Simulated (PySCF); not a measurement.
# CH6OSSi2: results and run times by method

CH6OSSi2 (SMILES O=C[SiH2][SiH2]S) has 11 atoms, and is taken here as neutral and with spin multiplicity 1. A run at the PBE0/def2-SVP level (112 basis functions) needed 3.7 s in PySCF, on 1 thread of an Arm Neoverse V2. Every run below took under ten seconds.

Neighbour distances include: Si–S 2.16 Å, Si–Si 2.32 Å, Si–C 1.92 Å, C–O 1.20 Å. NMR calculation, computed with PySCF 2.14.0 (with in-house routines). Settings: pcSseg-1 (136 functions); density fitting; continuum solvent, benzene. WP04 took 8.9 s on 1 thread of an Arm Neoverse V2. Result: mean C shielding −70.6 ppm, mean H shielding 27.41 ppm, HOMO–LUMO gap 4.43 eV.

The geometry is the same as above. Single point, run with PySCF 2.14.0 (with in-house routines). Settings: def2-SVP (112 functions); density fitting; continuum solvent, benzene. PBE0 took 3.7 s on 1 thread of an Arm Neoverse V2. Result: energy −1093.19969 hartree, HOMO–LUMO gap 5.37 eV, dipole 2.30 D.

Times are wall-clock times, each measured once on a host shared with other jobs, which makes it rough. Results belong to these settings; their convergence is not shown here.
